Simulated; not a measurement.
What PBE and CCSD(T) cost for Pb3S3

Pb3S3 has 6 atoms, and is taken here as neutral and with spin multiplicity 1. A run at the CCSD(T)/def2-SVP level (132 basis functions) needed 36 s, on 4 threads of an Arm Neoverse V1, building on an earlier run.

Neighbour distances: Pb–Pb 3.36 Å, Pb–S 2.59 to 2.87 Å. Single points, computed with an electronic-structure code. Settings: no search from other starts; core potential; started from an earlier run. Each run used 4 threads of an Arm Neoverse V1.

Method        Basis                      Energy (hartree)  Correlation energy (hartree)  HOMO–LUMO gap (eV)  Dipole (D)  Wall time  Notes
PBE-D4        def2-TZVP (261 functions)  −1773.12252       –                             1.68                –           5.0 s
r²SCAN-D4     def2-TZVP (261 functions)  −1773.70601       –                             1.95                4.57        18 s       also forces
HF            def2-TZVP (261 functions)  −1768.36009       –                             7.62                –           9.5 s
CAM-B3LYP-D4  def2-TZVP (261 functions)  −1773.42876       –                             5.18                –           15 s
PBE0-D4       def2-TZVP (261 functions)  −1773.10339       –                             3.27                –           14 s
MP2           def2-TZVP (261 functions)  −1770.08381       −1.72370                      –                   –           14 s       27 frozen orbitals
RPA@PBE       def2-TZVP (261 functions)  −1770.57252       −2.32040                      –                   –           18 s       27 frozen orbitals
CCSD(T)       def2-SVP (132 functions)   −1768.67229       −0.73641                      –                   –           36 s       27 frozen orbitals

No ratio to PBE-D4/def2-TZVP is drawn for the higher levels, because of different settings or a start from an earlier run.

The CCSD(T)/def2-SVP run was launched with:
    dft run in.yaml --threads 4 --pin off --events-out ev --progress --plain --max-ram 4787MiB

Times are wall-clock times, each measured once on a host shared with other jobs, which makes it rough. The times of the program are those of a development build of December 2026. The results hold for the settings shown, and need not be converged.
